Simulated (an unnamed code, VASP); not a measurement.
# The cost of calculations on Ca7MgS8

The system is a periodic cell of composition Ca7MgS8. A run at the HSE06 level (64 atoms, 1×1×1 k mesh) took 43 s in the unnamed code, on one NVIDIA H100 GPU and 2 threads of an AMD EPYC 7R13 (Zen 3).

Cell: 64 atoms, space group P1, edges of 11.170 Å, angles of 90°, 21.77 Å³ per atom. Single points with forces, populations and analysis of states, run with the unnamed code. Settings: a 1×1×1 k mesh; no spin polarisation. Each run used one NVIDIA H100 GPU and 2 threads of an AMD EPYC 7R13 (Zen 3).

| Method | Basis | Gap (eV) | Largest force (eV/Å) | Wall time | Notes |
| --- | --- | --- | --- | --- | --- |
| r²SCAN | PAW, 500 eV | 2.75 | 0.058 | 13 s | also fields on a grid |
| HSE06 | PAW, 420 eV | 3.38 | 0.088 | 43 s |  |

No cost ratio is given, since the runs differ in settings.

The cell is the same as above. Single points with forces and stress, computed with VASP 6.6.1. Settings: no spin polarisation.

| Method | Basis | k mesh | Gap (eV) | Pressure (GPa) | Largest force (eV/Å) | Hardware | Notes |
| --- | --- | --- | --- | --- | --- | --- | --- |
| PBEsol | PAW (Ca_sv, Mg, S), 500 eV | 1×1×1 shifted | 2.92 | 0.1 | 0.028 | 1 MPI rank, AMD EPYC 7R43 (Zen 3) | symmetry off; also fields on a grid |
| r²SCAN | PAW (Ca_sv, Mg, S), 520 eV | 1×1×1 | 2.75 | 2.9 | 0.103 | 1 MPI rank, Intel Xeon |  |

The HSE06 run was launched with `dft run in.yaml --threads 2 --pin off --max-ram 20900MiB --runs-dir r --events-out ev --progress --plain --backend cuda --devices 0, --max-vram 18GiB`.

Times are wall-clock times, each measured once on a shared host, where other jobs can slow it. Other jobs may have used the GPU too. The times of the unnamed code are those of a development build of December 2026. Gaps are read on the k mesh, which can miss the band edges. The results hold for the settings shown, and need not be converged.
